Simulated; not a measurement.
C5H9NO at 2 levels of theory: results, times and hardware

C5H9NO (SMILES N=CC1CCOC1) has 16 atoms, and is taken here as neutral and with spin multiplicity 1. A run at the r²SCAN-D4/def2-SVP level (143 basis functions) finished in 1.9 s, on 4 threads of an Arm Neoverse V1.

Neighbour distances include: C–O 1.40 to 1.41 Å, C–N 1.25 Å, C–C 1.49 to 1.55 Å, N–H 1.02 Å. Single points, run with an electronic-structure code. Hardware for each run: 4 threads of an Arm Neoverse V1.

Method     Basis                     Energy (hartree)  Wall time  Notes
r²SCAN-D4  def2-SVP (143 functions)  −325.45655        1.9 s      no search from other starts
HF         STO-3G (44 functions)     −319.83130        0.18 s

No ratio is drawn from the two times, since the runs differ in settings.

The r²SCAN-D4/def2-SVP run was launched with:
    dft run input.yaml --threads 4 --pin off --max-ram 7830MiB --events-out events.jsonl --progress --plain --runs-dir runs

Each time is the wall time of a single run on a shared host, where other jobs can slow it. The times of the program are those of a development build of December 2026. Unless noted, its times include a search for a lower state from other starts. Results belong to these settings; their convergence is not shown here.
